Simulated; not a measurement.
# C2H4CuN2O2 at 3 levels of theory: results, times and hardware

C2H4CuN2O2 has 11 atoms, and is taken here with a charge of −1 and with spin multiplicity 3, which need not be its ground state. A run at the PBE0-D4/def2-TZVPD level (312 basis functions) finished in 9.5 s, on 4 threads of an AMD EPYC 9R45 (Zen 5). Every run below took under ten seconds.

Neighbour distances: Cu–O 2.06 Å, Cu–C 1.95 Å, C–N 1.16 Å, O–H 0.97 Å. Single points, run with an electronic-structure code. Settings: def2-TZVPD (312 functions); unrestricted; no search from other starts. Each run used 4 threads of an AMD EPYC 9R45 (Zen 5).

| Method | Energy (hartree) | Wall time | Notes |
| --- | --- | --- | --- |
| PBE-D4 | −1978.62013 | 3.1 s | started from an earlier run |
| revPBE-D4 | −1979.05931 | 3.7 s | started from an earlier run |
| PBE0-D4 | −1978.59984 | 9.5 s |  |

No ratio to PBE-D4 is drawn for PBE0-D4, since the runs differ in settings. The highest filled level lies above zero in at least one run, where the extra charge is then held only by the finite basis.

The PBE0-D4 run was launched with `dft run in.yaml --threads 4 --pin off --events-out ev --progress --plain --max-ram 4787MiB`.

Each time is the wall time of a single run on a host shared with other jobs, which makes it rough. The times of the program are those of a development build of December 2026. Results belong to these settings; their convergence is not shown here.
